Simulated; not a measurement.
# Timings for ZrH4SO3: r²SCAN, PBE0 and more

ZrH4SO3 has 9 atoms, and is taken here as neutral and with spin multiplicity 1. A geometry optimisation at the PBE0-D4/def2-TZVP level (194 basis functions) needed 98 s, on 4 threads of an Intel Xeon Platinum 8559C (Emerald Rapids).

Neighbour distances include: Zr–S 2.45 Å, Zr–O 1.87 to 1.88 Å, Zr–H 2.54 Å, S–H 1.34 Å. Single points, run with an electronic-structure code. Hardware for each run: 2 threads of an Arm Neoverse V2.

| Method | Basis | Energy (hartree) | HOMO–LUMO gap (eV) | Wall time | Notes |
| --- | --- | --- | --- | --- | --- |
| r²SCAN-D4 | def2-SVP (111 functions) | −673.14118 | 4.95 | 2.4 s | no search from other starts; core potential |
| HF | STO-3G (55 functions) | −4120.53361 | – | 0.42 s |  |

No cost ratio is given, since the runs differ in settings.

Neighbour distances at the start include: Zr–S 2.46 Å, Zr–O 1.87 to 1.88 Å, Zr–H 2.54 Å, S–H 1.35 Å. Geometry optimisation, run with an electronic-structure code. Settings: def2-TZVP (194 functions); core potential. PBE0-D4 took 98 s on 4 threads of an Intel Xeon Platinum 8559C (Emerald Rapids). Result: energy −673.30481 hartree, dipole 3.51 D.

The PBE0-D4/def2-TZVP run was launched with `dft run in.yaml --threads 4 --pin off --events-out ev --progress --plain --max-ram 10444MiB`.

Each time is the wall time of a single run on a host shared with other jobs, which makes it rough. The times of the program are those of a development build of December 2026. Unless noted, its times include a search for a lower state from other starts. The results hold for the settings shown, and need not be converged.
